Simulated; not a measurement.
# C12H10O2: results and run times by method

C12H10O2 has 24 atoms, and is taken here with a charge of +1 and with spin multiplicity 2. A run at the PBE0-D4/def2-SVP level (246 basis functions) needed 17 s, on 4 threads of an Arm Neoverse V1.

Neighbour distances: C–O 1.36 to 1.38 Å, C–C 1.40 to 1.41 Å, O–H 0.98 Å, C–H 1.10 Å. Single points, computed with an electronic-structure code. Settings: def2-SVP (246 functions); unrestricted; no search from other starts. Hardware for each run: 4 threads of an Arm Neoverse V1.

| Method | Energy (hartree) | Wall time | Notes |
| --- | --- | --- | --- |
| PBE-D4 | −612.31122 | 9.0 s | started from an earlier run |
| BHLYP-D4 | −612.66798 | 22 s | started from an earlier run |
| PBE0-D4 | −612.33237 | 17 s |  |

No ratio to PBE-D4 is drawn for BHLYP-D4 or PBE0-D4, because of different settings or a start from an earlier run.

The PBE0-D4 run was launched with `dft run in.yaml --threads 4 --pin off --events-out ev --progress --plain --max-ram 6963MiB`.

Each time is the wall time of a single run on a host shared with other jobs, which makes it rough. The program was a development build of December 2026, and later builds may differ in speed. Results belong to these settings; their convergence is not shown here.
